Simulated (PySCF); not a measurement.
# The cost of calculations on AcCl2

AcCl2 has 3 atoms, and is taken here with a charge of +1 and with spin multiplicity 1. A run at the M06-L level (123 basis functions) finished in 20 s in PySCF, on 2 threads of an Intel Xeon Platinum 8259CL (Cascade Lake), building on an earlier run. Every run below took under a minute.

Neighbour distances: Ac–Cl 2.57 Å. Single points with forces, computed with PySCF 2.14.0. Settings: Ac Stuttgart RSC 1997 with ECP60, Cl def2-SVP (123 functions); density fitting; started from an earlier run. Each run used 2 threads of an Intel Xeon Platinum 8259CL (Cascade Lake).

| Method | Energy (hartree) | HOMO–LUMO gap (eV) | Wall time |
| --- | --- | --- | --- |
| M06-L | −1295.77737 | 4.80 | 20 s |
| HF | −1292.91736 | 10.99 | 9.5 s |

No ratio is drawn from the two times, because of a start from an earlier run.

The M06-L run was launched with `OMP_NUM_THREADS=2 python run.py`.

Each time is the wall time of a single run on a host shared with other jobs, which makes it rough. Results belong to these settings; their convergence is not shown here.
